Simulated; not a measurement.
# Al16N15H: results and run times by method

The system is a supercell of composition Al16N15H with a charge of +2 per cell. A run at the HSE06 level (32 atoms, 1×1×1 shifted k mesh) needed 28 s, on one NVIDIA H100 GPU and 2 threads of an AMD EPYC 7R13 (Zen 3), building on an earlier run. Every run below took under a minute.

Cell: 32 atoms, edges of 6.260, 6.260 and 10.036 Å, angles of 90°, 90° and 120°, 10.65 Å³ per atom. Single points with forces, computed with an electronic-structure code. Settings: a 1×1×1 shifted k mesh; no spin polarisation. Hardware for each run: one NVIDIA H100 GPU and 2 threads of an AMD EPYC 7R13 (Zen 3).

| Method | Basis | Gap (eV) | Largest force (eV/Å) | Wall time | Notes |
| --- | --- | --- | --- | --- | --- |
| LDA | PAW, 420 eV | 3.57 | 0.203 | 9.3 s |  |
| PBE | PAW, 550 eV | 3.66 | 0.012 | 16 s |  |
| r²SCAN | PAW, 500 eV | 4.18 | 0.170 | 13 s |  |
| HSE06 | PAW, 420 eV | 4.96 | 0.226 | 28 s | started from an earlier run; also populations and analysis of states |

No ratio to PBE is drawn for r²SCAN or HSE06, since the runs differ in settings. From LDA to HSE06 the gap goes from 3.57 to 4.96 eV.

Times are wall-clock times, each measured once on a shared host, where other jobs can slow it. Other jobs may have used the GPU too. The times of the program are those of a development build of December 2026. Gaps lie between the cell's highest filled and lowest empty level on the k mesh. The 1×1×1 mesh is coarse, and a denser one would cost more. The results hold for the settings shown, and need not be converged.
